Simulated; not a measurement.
# Si5H10OF4: results and run times by method

Si5H10OF4 has 20 atoms, and is taken here as neutral and with spin multiplicity 1. A run at the CCSD(T)/def2-TZVPP level (505 basis functions) finished in 98 s, on one NVIDIA H100 GPU and 4 threads of an AMD EPYC 7R13 (Zen 3).

Neighbour distances include: Si–Si 2.34 to 2.35 Å, Si–F 1.56 to 1.57 Å, Si–O 1.61 to 1.71 Å, Si–H 1.48 to 1.49 Å. No bond of normal length joins Si5H9OF3 and HF, which come within 1.76 Å. The geometry need not be a minimum. Single points, run with an electronic-structure code.

| Method | Basis | Energy (hartree) | Correlation energy (hartree) | HOMO–LUMO gap (eV) | Wall time | Hardware | Notes |
| --- | --- | --- | --- | --- | --- | --- | --- |
| BLYP-D4 | def2-TZVPP (505 functions) | −1928.61859 | – | – | 5.5 s | 1 × NVIDIA H100 + 4 threads, AMD EPYC 7R13 (Zen 3) |  |
| PBE-D4 | def2-TZVPP (505 functions) | −1927.44322 | – | – | 6.0 s | 1 × NVIDIA H100 + 4 threads, AMD EPYC 7R13 (Zen 3) |  |
| B97M-V | def2-TZVPP (505 functions) | −1928.11889 | – | – | 5.5 s | 1 × NVIDIA H100 + 4 threads, AMD EPYC 7R13 (Zen 3) |  |
| r²SCAN-D4 | def2-TZVPP (505 functions) | −1928.32852 | – | – | 3.3 s | 1 × NVIDIA H100 + 4 threads, AMD EPYC 7R13 (Zen 3) |  |
| HF | STO-3G (80 functions) | −1899.96183 | – | – | 0.65 s | 4 threads, AMD EPYC 7R13 (Zen 3) |  |
| B3LYP-D4 | def2-TZVPP (505 functions) | −1928.79682 | – | – | 7.0 s | 1 × NVIDIA H100 + 4 threads, AMD EPYC 7R13 (Zen 3) |  |
| PBE0-D4 | def2-TZVPP (505 functions) | −1927.59247 | – | 6.61 | 6.0 s | 1 × NVIDIA H100 + 4 threads, AMD EPYC 7R13 (Zen 3) |  |
| ωB97M-V | def2-TZVPP (505 functions) | −1928.41196 | – | – | 8.0 s | 1 × NVIDIA H100 + 4 threads, AMD EPYC 7R13 (Zen 3) |  |
| B2PLYP | def2-TZVPP (505 functions) | −1927.78790 | – | – | 7.0 s | 1 × NVIDIA H100 + 4 threads, AMD EPYC 7R13 (Zen 3) | 30 frozen orbitals |
| MP2 | def2-QZVPP (935 functions) | −1925.79229 | −2.02582 | – | 9.5 s | 1 × NVIDIA H100 + 4 threads, AMD EPYC 7R13 (Zen 3) | 30 frozen orbitals |
| RPA@PBE | def2-TZVPP (505 functions) | −1926.57821 | −3.02903 | – | 8.0 s | 1 × NVIDIA H100 + 4 threads, AMD EPYC 7R13 (Zen 3) | 30 frozen orbitals |
| CCSD(T) | def2-TZVPP (505 functions) | −1925.70295 | −2.00511 | – | 98 s | 1 × NVIDIA H100 + 4 threads, AMD EPYC 7R13 (Zen 3) | 30 frozen orbitals |

No ratio to PBE-D4/def2-TZVPP is drawn for the higher levels, because of different settings or a GPU on a shared host.

The CCSD(T)/def2-TZVPP run was launched with `dft run in.yaml --threads 4 --pin off --events-out ev --progress --plain --max-ram 66560MiB --backend cuda --devices 0, --max-vram 37GiB`.

Each time is the wall time of a single run on a shared host, where other jobs can slow it. Other jobs may have used the GPU too. The times of the program are those of a development build of December 2026. Unless noted, its times include a search for a lower state from other starts. The results hold for the settings shown, and need not be converged.
